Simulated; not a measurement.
# What PBE and CCSD(T) cost for Nb3N3

Nb3N3 has 6 atoms, and is taken here as neutral and with spin multiplicity 3, which need not be its ground state. A run at the CCSD(T)/def2-SVP level (135 basis functions) took 4.6 min, on 4 threads of an Arm Neoverse V2, building on an earlier run. Every run below took under five minutes.

Neighbour distances: Nb–Nb 2.33 to 2.76 Å, Nb–N 1.86 to 2.09 Å, N–N 1.13 Å. Single points, computed with an electronic-structure code. Settings: unrestricted; no search from other starts; core potential; started from an earlier run. Each one ran with 4 threads of an Arm Neoverse V2.

| Method | Basis | Energy (hartree) | Correlation energy (hartree) | Wall time | Notes |
| --- | --- | --- | --- | --- | --- |
| LDA | def2-TZVP (213 functions) | −333.65255 | – | 3.0 s |  |
| PBE-D4 | def2-TZVP (213 functions) | −335.16848 | – | 6.0 s |  |
| r²SCAN-D4 | def2-TZVP (213 functions) | −335.23982 | – | 16 s |  |
| PBE0-D4 | def2-TZVP (213 functions) | −334.99601 | – | 20 s |  |
| ωB97M-V | def2-TZVP (213 functions) | −334.84723 | – | 88 s |  |
| MP2 | def2-TZVP (213 functions) | −334.05895 | −1.64710 | 8.0 s | 3 frozen orbitals |
| CCSD(T) | def2-SVP (135 functions) | −333.64482 | −1.48367 | 4.6 min | 3 frozen orbitals |

No ratio to PBE-D4/def2-TZVP is drawn for the higher levels, because of different settings or a start from an earlier run. ⟨S²⟩ of the unrestricted determinant reaches 5.24, against 2.00 for a pure spin state. The T1 diagnostic reaches 0.094, so coupled cluster is less dependable here than usual.

The CCSD(T)/def2-SVP run was launched with `dft run in.yaml --threads 4 --pin off --events-out ev --progress --plain --max-ram 4787MiB`.

Each time is the wall time of a single run on a host shared with other jobs, which makes it rough. The program was a development build of December 2026, and later builds may differ in speed. The results hold for the settings shown, and need not be converged.
